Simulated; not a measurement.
# Timings for YHO2: PBE, CCSD(T) and more

YHO2 has 4 atoms, and is taken here as neutral and with spin multiplicity 1. A run at the CCSD(T)/def2-TZVPD level (129 basis functions) finished in 7.5 s, on 4 threads of an AMD EPYC 7B13 (Zen 3), building on an earlier run.

Neighbour distances: Y–O 2.00 Å, O–O 1.50 Å, Y–H 2.01 Å. Single points, computed with an electronic-structure code. Settings: no search from other starts; core potential; started from an earlier run. Each run used 4 threads of an AMD EPYC 7B13 (Zen 3).

| Method | Basis | Energy (hartree) | Correlation energy (hartree) | HOMO–LUMO gap (eV) | Wall time | Notes |
| --- | --- | --- | --- | --- | --- | --- |
| LDA | def2-TZVP (108 functions) | −188.21355 | – | 2.22 | 0.40 s |  |
| PBE-D4 | def2-TZVP (108 functions) | −189.24988 | – | 2.10 | 0.55 s |  |
| r²SCAN-D4 | def2-TZVP (108 functions) | −189.33178 | – | 2.70 | 1.1 s |  |
| HF | def2-TZVP (108 functions) | −188.17917 | – | 9.26 | 0.30 s |  |
| B3LYP-D4 | def2-TZVP (108 functions) | −189.40267 | – | 3.50 | 0.70 s |  |
| LC-ωPBE | def2-TZVP (108 functions) | −189.30259 | – | 8.23 | 0.75 s |  |
| r²SCANh-D4 | def2-TZVP (108 functions) | −189.30426 | – | 3.41 | 1.1 s |  |
| MP2 | def2-TZVP (108 functions) | −188.90778 | −0.72861 | – | 0.45 s | 2 frozen orbitals |
| RPA@PBE | def2-TZVP (108 functions) | −189.22157 | −1.10207 | – | 1.1 s | 2 frozen orbitals |
| CCSD(T) | def2-TZVPD (129 functions) | −188.94764 | −0.76677 | – | 7.5 s | 2 frozen orbitals |

No ratio to PBE-D4/def2-TZVP is drawn for the higher levels, because of different settings or a start from an earlier run.

The CCSD(T)/def2-TZVPD run was launched with `dft run in.yaml --threads 4 --pin off --events-out ev --progress --plain --max-ram 3916MiB`.

Times are wall-clock times, each measured once on a host shared with other jobs, which makes it rough. The program was a development build of December 2026, and later builds may differ in speed. Results belong to these settings; their convergence is not shown here.
